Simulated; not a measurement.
# How long does CCSD(T) take for CH3BFLiO?

CH3BFLiO (SMILES [Li][O]B(C)F) has 8 atoms, and is taken here as neutral and with spin multiplicity 1. A run at the CCSD(T)/def2-TZVP level (156 basis functions) took 42 s, on 2 threads of an Arm Neoverse V1. Every run below took under a minute.

Neighbour distances include: B–F 1.37 Å, B–O 1.32 Å, B–C 1.59 Å, Li–O 1.62 Å. Single points, computed with an electronic-structure code. Hardware for each run: 2 threads of an Arm Neoverse V1.

| Method | Basis | Energy (hartree) | Correlation energy (hartree) | HOMO–LUMO gap (eV) | Dipole (D) | Wall time | Notes |
| --- | --- | --- | --- | --- | --- | --- | --- |
| PBE0 | def2-TZVPD (198 functions) | −247.34734 | – | 5.69 | 7.40 | 5.1 s | also forces |
| CCSD(T) | def2-TZVP (156 functions) | −247.17176 | −0.84042 | – | – | 42 s | 4 frozen orbitals |

No ratio is drawn from the two times, since the runs differ in settings.

Another geometry was used too. Neighbour distances include: B–F 1.37 Å, B–O 1.30 Å, B–C 1.60 Å, Li–O 1.57 Å. Single point, computed with an electronic-structure code. Settings: def2-SVP (80 functions); no search from other starts. r²SCAN-D4 took 1.4 s on 2 threads of an Arm Neoverse V1. Result: energy −247.20950 hartree.

The CCSD(T)/def2-TZVP run was launched with `dft run input.yaml --threads 2 --pin off --max-ram 4350MiB --events-out events.jsonl --progress --plain --runs-dir runs`.

Times are wall-clock times, each measured once on a host shared with other jobs, which makes it rough. The times of the program are those of a development build of December 2026. Unless noted, its times include a search for a lower state from other starts. The results hold for the settings shown, and need not be converged.
